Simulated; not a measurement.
NiS: results and run times by method

NiS has 2 atoms, and is taken here as neutral and with spin multiplicity 1. A geometry optimisation at the PBE0/def2-TZVP level (82 basis functions) needed 20 s, on 1 thread of an Arm Neoverse V1. Every run below took under five minutes.

Neighbour distances at the start: Ni–S 2.29 Å. Geometry optimisation, run with an electronic-structure code. Settings: def2-TZVP (82 functions). PBE0 took 20 s on 1 thread of an Arm Neoverse V1. Result: energy −1906.08436 hartree, dipole 4.07 D.

Another geometry was used too. Neighbour distances: Ni–S 1.95 Å. Single point, computed with an electronic-structure code. Settings: def2-TZVPP (106 functions); unrestricted. HF took 2.4 min on 1 thread of an AMD EPYC 7R13 (Zen 3). Result: energy −1904.35140 hartree.

⟨S²⟩ of the unrestricted determinant reaches 1.95, against 0.00 for a pure spin state.

The PBE0/def2-TZVP run was launched with:
    dft run in.yaml --threads 1 --pin off --events-out ev --progress --plain --max-ram 2176MiB

Times are wall-clock times, each measured once on a shared host, where other jobs can slow it. The program was a development build of December 2026, and later builds may differ in speed. Unless noted, its times include a search for a lower state from other starts. Results belong to these settings; their convergence is not shown here.
